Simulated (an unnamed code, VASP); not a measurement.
The cost of calculations on Si17N23

The system is a supercell of composition Si17N23 with a charge of +1 per cell. A run at the HSE06 level (40 atoms, 1×1×1 shifted k mesh) needed 26 s in the unnamed code, on one NVIDIA H100 GPU and 2 threads of an AMD EPYC 7R13 (Zen 3).

Cell: 40 atoms, edges of 7.625, 7.625 and 8.731 Å, angles of 90°, 90° and 120°, 10.99 Å³ per atom. Single point with forces, populations and analysis of states, computed with the unnamed code. Settings: plane waves to 420 eV with PAW; a 1×1×1 shifted k mesh; spin-polarised; symmetry off. HSE06 took 26 s on one NVIDIA H100 GPU and 2 threads of an AMD EPYC 7R13 (Zen 3). Result: gap 2.06 eV, largest force 1.143 eV/Å, net moment 2.00 μB.

The forces show that the atoms are well away from equilibrium.

Cell: 40 atoms, edges of 7.625, 7.625 and 8.731 Å, angles of 90°, 90° and 120°, 10.99 Å³ per atom. Its atoms' positions may differ from those above. Single point with forces and stress, run with VASP 6.6.1. Settings: plane waves to 520 eV with PAW (N, Si); a 1×1×1 shifted k mesh; no spin polarisation; symmetry off; PBEsol. Result: largest force 0.233 eV/Å.

The HSE06 run was launched with:
    dft run in.yaml --threads 2 --pin off --max-ram 30400MiB --runs-dir r --events-out ev --progress --plain --backend cuda --devices 0, --max-vram 18GiB

Each time is the wall time of a single run on a host shared with other jobs, which makes it rough. Other jobs may have used the GPU too. The times of the unnamed code are those of a development build of December 2026. With spin, its times can include a search for a lower state. Gaps lie between the cell's highest filled and lowest empty level on the k mesh. The 1×1×1 mesh is coarse, and a denser one would cost more. Results belong to these settings; their convergence is not shown here.
